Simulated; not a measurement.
# CH5AlMgSn: results and run times by method

CH5AlMgSn has 9 atoms, and is taken here as neutral and with spin multiplicity 1. A run at the r²SCAN-D4/def2-SVP level (101 basis functions) needed 2.8 s, on 2 threads of an Arm Neoverse V1. Every run below took under ten seconds.

Neighbour distances include: Mg–Sn 2.82 Å, Sn–C 2.12 Å, Mg–Al 2.73 Å, Al–C 1.94 Å. No bond of normal length joins CH3AlMgSn, H and H, which come within 0.82 Å. Single points, run with an electronic-structure code. Each run used 2 threads of an Arm Neoverse V1.

| Method | Basis | Energy (hartree) | Wall time | Notes |
| --- | --- | --- | --- | --- |
| r²SCAN-D4 | def2-SVP (101 functions) | −697.62151 | 2.8 s | no search from other starts; core potential |
| HF | STO-3G (55 functions) | −6439.49620 | 0.58 s |  |

No ratio is drawn from the two times, since the runs differ in settings.

The r²SCAN-D4/def2-SVP run was launched with `dft run input.yaml --threads 2 --pin off --max-ram 4350MiB --events-out events.jsonl --progress --plain --runs-dir runs`.

Times are wall-clock times, each measured once on a shared host, where other jobs can slow it. The times of the program are those of a development build of December 2026. Unless noted, its times include a search for a lower state from other starts. Results belong to these settings; their convergence is not shown here.
